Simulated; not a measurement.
# The cost of calculations on Ni12

The system is an interface cell of composition Ni12. A relaxation of the atoms and part of the cell at the r²SCAN+rVV10 level (12 atoms, 27×27×4 k mesh) took 42 min, on 8 threads of an AMD EPYC (Zen 3).

Starting cell: 12 atoms, edges of 2.452, 2.452 and 24.027 Å, angles of 90°, 90° and 120°. Relaxation of the atoms and part of the cell, computed with an electronic-structure code. Further output: populations and fields on a grid. Settings: plane waves to 500 eV with PAW (an earlier set); a 27×27×4 k mesh; spin-polarised. r²SCAN+rVV10 took 42 min on 8 threads of an AMD EPYC (Zen 3). Result: no gap, net moment 8.94 μB.

Another structure of this composition, at the start: 12 atoms, edges of 2.488, 2.488 and 24.379 Å, angles of 90°, 90° and 120°. Relaxation of the atoms, run with an electronic-structure code. Further output: populations and fields on a grid. Settings: plane waves to 420 eV with PAW (an earlier set); a 21×21×4 k mesh; spin-polarised. PBE took 3.2 min on 6 threads of an Intel Xeon 6975P-C (Granite Rapids). Result: no gap, net moment 7.69 μB.

The r²SCAN+rVV10 run was launched with `dft run input.yaml --threads 8 --pin off --max-ram 22528MiB --backend cpu --events-out ev --progress --plain --runs-dir out`.

Times are wall-clock times, each measured once on a shared host, where other jobs can slow it. The program was a development build of December 2026, and later builds may differ in speed. With spin, its times can include a search for a lower state. Some runs may not have reached the lowest state. The results hold for the settings shown, and need not be converged.
